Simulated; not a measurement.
C5H3NOSe: results and run times by method

C5H3NOSe (SMILES N#Cc1c[se]cc1O) has 11 atoms, and is taken here as neutral and with spin multiplicity 1. A run at the CCSD(T)/def2-SVP level (145 basis functions) took 89 s, on 2 threads of an Intel Xeon at 2.5 GHz (Skylake/Cascade Lake).

Neighbour distances include: C–Se 1.84 to 1.86 Å, C–O 1.34 Å, C–N 1.16 Å, C–C 1.37 to 1.44 Å. Single points, run with an electronic-structure code. Each one ran with 2 threads of an Intel Xeon at 2.5 GHz (Skylake/Cascade Lake).

Method   Basis                       Energy (hartree)  Correlation energy (hartree)  Wall time  Notes
MP2      def2-TZVPP (307 functions)  −2721.79107       −1.46973                      39 s       16 frozen orbitals
CCSD(T)  def2-SVP (145 functions)    −2720.93532       −1.28338                      89 s       16 frozen orbitals

No ratio is drawn from the two times, since the runs differ in settings.

Another geometry was used too. Neighbour distances include: C–Se 1.84 to 1.86 Å, C–O 1.35 Å, C–N 1.15 Å, C–C 1.36 to 1.44 Å. Single point, computed with an electronic-structure code. Settings: def2-SVP (145 functions); no search from other starts. r²SCAN-D4 took 6.6 s on 2 threads of an Intel Xeon at 2.5 GHz (Skylake/Cascade Lake). Result: energy −2723.11128 hartree, HOMO–LUMO gap 3.82 eV.

The CCSD(T)/def2-SVP run was launched with:
    dft run input.yaml --threads 2 --pin off --max-ram 5220MiB --events-out events.jsonl --progress --plain --runs-dir runs

Each time is the wall time of a single run on a shared host, where other jobs can slow it. The program was a development build of December 2026, and later builds may differ in speed. Unless noted, its times include a search for a lower state from other starts. The results hold for the settings shown, and need not be converged.
